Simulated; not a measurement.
The cost of calculations on C4H3FOS

C4H3FOS (SMILES Oc1sccc1F) has 10 atoms, and is taken here as neutral and with spin multiplicity 1. A run at the CCSD(T)/def2-SVP level (117 basis functions) needed 20 s, on 2 threads of an Arm Neoverse V1. Every run below took under a minute.

Neighbour distances include: C–S 1.74 Å, C–F 1.35 Å, C–O 1.35 Å, C–C 1.37 to 1.42 Å. Single points, computed with an electronic-structure code. Hardware for each run: 2 threads of an Arm Neoverse V1.

Method   Basis                       Energy (hartree)  Correlation energy (hartree)  Wall time  Notes
MP2      def2-TZVPP (270 functions)  −726.43351        −1.28253                      10 s       11 frozen orbitals
CCSD(T)  def2-SVP (117 functions)    −725.70443        −1.08502                      20 s       11 frozen orbitals

No ratio is drawn from the two times, since the runs differ in settings.

Another geometry was used too. Neighbour distances include: C–S 1.73 Å, C–F 1.36 Å, C–O 1.35 Å, C–C 1.35 to 1.41 Å. Single point, run with an electronic-structure code. Settings: def2-SVP (117 functions); no search from other starts. r²SCAN-D4 took 1.0 s on 2 threads of an Intel Xeon 6975P-C (Granite Rapids). Result: energy −726.89066 hartree, HOMO–LUMO gap 4.42 eV.

The CCSD(T)/def2-SVP run was launched with:
    dft run input.yaml --threads 2 --pin off --max-ram 4350MiB --events-out events.jsonl --progress --plain --runs-dir runs

Times are wall-clock times, each measured once on a host shared with other jobs, which makes it rough. The times of the program are those of a development build of December 2026. Unless noted, its times include a search for a lower state from other starts. Results belong to these settings; their convergence is not shown here.
